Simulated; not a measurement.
How long does CCSD(T) take for C2H7BN2?

C2H7BN2 (SMILES NCC1BN1) has 12 atoms, and is taken here as neutral and with spin multiplicity 1. A run at the CCSD(T)/def2-TZVPP level (253 basis functions) took 1.8 min, on 4 threads of an Arm Neoverse V2.

Neighbour distances include: C–N 1.45 to 1.47 Å, C–C 1.51 Å, B–N 1.34 Å, B–C 1.56 Å. Single points, run with an electronic-structure code. Each one ran with 4 threads of an Arm Neoverse V2.

Method     Basis                       Energy (hartree)  Correlation energy (hartree)  HOMO–LUMO gap (eV)  Dipole (D)  Wall time  Notes
PBE-D4     def2-TZVPP (253 functions)  −214.55189        –                             4.27                1.70        1.9 s      also forces
r²SCAN-D4  def2-TZVPP (253 functions)  −214.69848        –                             4.92                1.70        3.5 s      also forces
B3LYP-D4   def2-TZVPP (253 functions)  −214.84889        –                             6.20                1.71        3.0 s      also forces
PBE0-D4    def2-TZVPP (253 functions)  −214.57423        –                             6.67                –           1.9 s
ωB97X-V    def2-TZVPP (253 functions)  −214.76467        –                             11.23               –           5.5 s
B2PLYP     def2-TZVPP (253 functions)  −214.63805        –                             –                   –           4.0 s      5 frozen orbitals
MP2        def2-QZVPP (495 functions)  −214.36215        −0.91578                      –                   –           19 s       5 frozen orbitals
CCSD(T)    def2-TZVPP (253 functions)  −214.36786        −0.93185                      –                   –           1.8 min    5 frozen orbitals

With matching settings and hardware, r²SCAN-D4/def2-TZVPP took about 1.8 times as long as PBE-D4/def2-TZVPP, and B3LYP-D4/def2-TZVPP about 1.5 times. No ratio to PBE-D4/def2-TZVPP is drawn for the other higher levels, since the runs differ in settings.

The CCSD(T)/def2-TZVPP run was launched with:
    dft run in.yaml --threads 4 --pin off --events-out ev --progress --plain --max-ram 10444MiB

Each time is the wall time of a single run on a host shared with other jobs, which makes it rough. The program was a development build of December 2026, and later builds may differ in speed. Unless noted, its times include a search for a lower state from other starts. The results hold for the settings shown, and need not be converged.
